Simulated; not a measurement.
The cost of calculations on C4H11BS

C4H11BS (SMILES CBSCCC) has 17 atoms, and is taken here as neutral and with spin multiplicity 1. A geometry optimisation at the PBE0-D4/6-31G* level (116 basis functions) took 3.1 min, on 2 threads of an Intel Xeon Platinum 8259CL (Cascade Lake).

Neighbour distances at the start include: C–S 1.73 Å, B–S 1.89 Å, C–C 1.53 to 1.55 Å, B–C 1.61 Å. Geometry optimisations, run with an electronic-structure code.

Method   Basis                   Energy (hartree)  Dipole (D)  Wall time  Hardware
B3LYP    STO-3G (45 functions)   −575.55273        1.29        1.8 min    1 thread, AMD EPYC 7R43 (Zen 3)
PBE0-D4  6-31G* (116 functions)  −581.74130        1.21        3.1 min    2 threads, Intel Xeon Platinum 8259CL (Cascade Lake)

No ratio is drawn from the two times, since the runs differ in hardware and settings.

The PBE0-D4/6-31G* run was launched with:
    dft run input.yaml --threads 2 --pin off --max-ram 3072MiB --backend cpu --events-out ev --progress --plain --runs-dir out

Each time is the wall time of a single run on a shared host, where other jobs can slow it. The times of the program are those of a development build of December 2026. Unless noted, its times include a search for a lower state from other starts. The results hold for the settings shown, and need not be converged.
